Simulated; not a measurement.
# Ga2TeS4 at 2 levels of theory: results, times and hardware

The system is a crystal of composition Ga2TeS4. A run at the r²SCAN level (7 atoms, 12×12×4 k mesh) took 25 s, on 1 thread of an AMD EPYC 9R45 (Zen 5). Every run below took under five minutes.

Starting cell: 7 atoms, space group P3m1, edges of 3.508, 3.508 and 13.966 Å, angles of 90°, 90° and 120°, 21.26 Å³ per atom. Relaxation of cell and atoms, run with an electronic-structure code. Further output: fields on a grid. Settings: plane waves to 420 eV with PAW; a 12×12×4 k mesh; no spin polarisation. PBE took 2.9 min on 1 thread of an AMD EPYC 9R45 (Zen 5). Result: relaxed volume 22.50 Å³/atom, no gap.

Another cell: 7 atoms, space group P3m1, edges of 3.528, 3.528 and 14.614 Å, angles of 90°, 90° and 120°, 22.50 Å³ per atom. Single point with forces and stress, computed with an electronic-structure code. Settings: plane waves to 500 eV with PAW; a 12×12×4 k mesh; no spin polarisation. r²SCAN took 25 s on 1 thread of an AMD EPYC 9R45 (Zen 5). Result: no gap, pressure −1.7 GPa, largest force 0.254 eV/Å.

The r²SCAN run was launched with `dft run input.yaml --threads 1 --pin off --max-ram 2560MiB --backend cpu --events-out ev --progress --plain --runs-dir out`.

Times are wall-clock times, each measured once on a shared host, where other jobs can slow it. The program was a development build of December 2026, and later builds may differ in speed. The results hold for the settings shown, and need not be converged.
